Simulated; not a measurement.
# Timings for CH5F2NSi: HF and r²SCAN

CH5F2NSi (SMILES F.F[SiH]1CN1) has 10 atoms, and is taken here as neutral and with spin multiplicity 1. A run at the r²SCAN-D4/def2-SVP level (99 basis functions) needed 1.5 s, on 2 threads of an Arm Neoverse V2. Every run below took under ten seconds.

Neighbour distances include: Si–F 1.61 Å, Si–N 1.74 Å, Si–C 1.86 Å, C–N 1.51 Å. No bond of normal length joins CH4FNSi and HF, which come within 1.56 Å. Single points, computed with an electronic-structure code. Each one ran with 2 threads of an Arm Neoverse V2.
- r²SCAN-D4 (def2-SVP, 99 functions; no search from other starts): 1.5 s; energy −584.58114 hartree
- HF (STO-3G, 34 functions): 0.12 s; energy −575.65265 hartree

No ratio is drawn from the two times, since the runs differ in settings.

The r²SCAN-D4/def2-SVP run was launched with `dft run input.yaml --threads 2 --pin off --max-ram 4350MiB --events-out events.jsonl --progress --plain --runs-dir runs`.

Each time is the wall time of a single run on a shared host, where other jobs can slow it. The times of the program are those of a development build of December 2026. Unless noted, its times include a search for a lower state from other starts. Results belong to these settings; their convergence is not shown here.
